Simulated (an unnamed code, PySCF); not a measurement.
# The cost of calculations on ReO3F

ReO3F has 5 atoms, and is taken here with a charge of −1 and with spin multiplicity 2.

Neighbour distances: Re–F 1.95 Å, Re–O 1.75 to 1.76 Å. Single points with forces, computed with PySCF 2.14.0. Settings: Re def2-SVP with ECP60, O def2-SVP, F def2-SVP (88 functions); unrestricted; density fitting; started from an earlier run. Each run used 2 threads of an AMD EPYC 9R45 (Zen 5).
- PBE: 2.9 s; energy −403.50478 hartree
- M06-L: 4.7 s; energy −403.75054 hartree
- HF: 1.3 s; energy −401.34287 hartree
- B3LYP: 3.1 s; energy −403.76344 hartree

No ratio to PBE is drawn for M06-L or B3LYP, because of a start from an earlier run. The highest filled level lies above zero in at least one run, where the extra charge is then held only by the finite basis.

Another geometry was used too. Neighbour distances: Re–F 1.84 Å, Re–O 1.69 Å. Single point, run with the unnamed code. Settings: def2-SVP (88 functions); unrestricted; no search from other starts; core potential; PBE0-DH (4 frozen orbitals). Result: energy −403.23132 hartree.

The PBE0-DH/def2-SVP run was launched with `dft run in.yaml --threads 2 --pin off --events-out ev --progress --plain --max-ram 32768MiB --backend cpu`.

Times are wall-clock times, each measured once on a shared host, where other jobs can slow it. Results belong to these settings; their convergence is not shown here.
